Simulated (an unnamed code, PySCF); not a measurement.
# Timings for C3H11BN2: BP86, CCSD(T) and more

C3H11BN2 (SMILES CNB(C)NC) has 17 atoms, and is taken here as neutral and with spin multiplicity 1. A run at the CCSD(T)/def2-SVP level (139 basis functions) took 22 s in the unnamed code, on 4 threads of an Arm Neoverse V1.

Neighbour distances include: C–N 1.44 Å, B–N 1.41 Å, B–C 1.60 Å, N–H 1.01 Å. NMR calculations, run with PySCF 2.14.0 (with in-house routines). Settings: density fitting. Each one ran with 1 thread of an Arm Neoverse V2.

| Method | Basis | Mean C shielding (ppm) | Mean H shielding (ppm) | HOMO–LUMO gap (eV) | Notes |
| --- | --- | --- | --- | --- | --- |
| BP86 | aug-pcSseg-1 (255 functions) | 160.7 | 29.60 | 4.43 |  |
| revPBE | pcSseg-1 (157 functions) | 160.8 | 29.82 | 5.29 | also field gradients |
| PBE0 | pcSseg-1 (157 functions) | 165.7 | 29.82 | 7.47 | also field gradients |

No ratio to BP86/aug-pcSseg-1 is drawn for PBE0/pcSseg-1, since the runs differ in settings.

Another geometry was used too. Neighbour distances include: C–N 1.44 Å, B–N 1.42 Å, B–C 1.59 Å, N–H 1.01 Å. Single points, computed with the unnamed code. Each run used 4 threads of an Arm Neoverse V1.

| Method | Basis | Energy (hartree) | Correlation energy (hartree) | Wall time | Notes |
| --- | --- | --- | --- | --- | --- |
| MP2 | def2-TZVPP (340 functions) | −254.82779 | −1.05688 | 6.6 s | 6 frozen orbitals |
| CCSD(T) | def2-SVP (139 functions) | −254.44589 | −0.95577 | 22 s | 6 frozen orbitals |

No ratio is drawn from the two times, since the runs differ in settings.

Neighbour distances include: C–N 1.44 Å, B–N 1.41 Å, B–C 1.60 Å, N–H 1.01 Å. Single point, computed with the unnamed code. Settings: def2-SVP (139 functions); no search from other starts. r²SCAN-D4 took 1.6 s on 4 threads of an Arm Neoverse V1. Result: energy −255.02984 hartree.

The CCSD(T)/def2-SVP run was launched with `dft run input.yaml --threads 4 --pin off --max-ram 7830MiB --events-out events.jsonl --progress --plain --runs-dir runs`.

Each time is the wall time of a single run on a shared host, where other jobs can slow it. The times of the unnamed code are those of a development build of December 2026. Unless noted, its times include a search for a lower state from other starts. The results hold for the settings shown, and need not be converged.
